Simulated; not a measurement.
# Timings for C2H6BFOS: PBE, CCSD(T) and more

C2H6BFOS (SMILES CSB(O)CF) has 12 atoms, and is taken here as neutral and with spin multiplicity 1. A run at the CCSD(T)/def2-TZVPP level (281 basis functions) finished in 7.0 min, on 4 threads of an Arm Neoverse V1. Every run below took under ten minutes.

Neighbour distances include: C–S 1.81 Å, B–S 1.81 Å, C–F 1.38 Å, B–O 1.35 Å. Single points, computed with an electronic-structure code. Hardware for each run: 4 threads of an Arm Neoverse V1.

| Method | Basis | Energy (hartree) | Correlation energy (hartree) | HOMO–LUMO gap (eV) | Dipole (D) | Wall time | Notes |
| --- | --- | --- | --- | --- | --- | --- | --- |
| PBE-D4 | def2-TZVPP (281 functions) | −677.65167 | – | 5.38 | 2.70 | 3.5 s | also forces |
| r²SCAN-D4 | def2-TZVPP (281 functions) | −677.97125 | – | 6.04 | 2.80 | 7.0 s | also forces |
| PBE0-D4 | def2-TZVPP (281 functions) | −677.70072 | – | 7.56 | – | 4.4 s |  |
| ωB97M-V | def2-TZVPP (281 functions) | −678.01657 | – | 11.47 | 2.85 | 16 s | also forces |
| ωB97X-V | def2-TZVPP (281 functions) | −677.99214 | – | 11.96 | – | 11 s |  |
| B2PLYP | def2-TZVPP (281 functions) | −677.81040 | – | – | – | 8.5 s | 10 frozen orbitals |
| MP2 | def2-QZVPP (535 functions) | −677.16957 | −1.19391 | – | – | 36 s | 10 frozen orbitals |
| CCSD(T) | def2-TZVPP (281 functions) | −677.14621 | −1.19439 | – | – | 7.0 min | 10 frozen orbitals |

With matching settings and hardware, r²SCAN-D4/def2-TZVPP took about 2.0 times as long as PBE-D4/def2-TZVPP, and ωB97M-V/def2-TZVPP about 4.6 times. No ratio to PBE-D4/def2-TZVPP is drawn for the other higher levels, since the runs differ in settings.

The CCSD(T)/def2-TZVPP run was launched with `dft run in.yaml --threads 4 --pin off --events-out ev --progress --plain --max-ram 10444MiB`.

Times are wall-clock times, each measured once on a shared host, where other jobs can slow it. The times of the program are those of a development build of December 2026. Unless noted, its times include a search for a lower state from other starts. The results hold for the settings shown, and need not be converged.
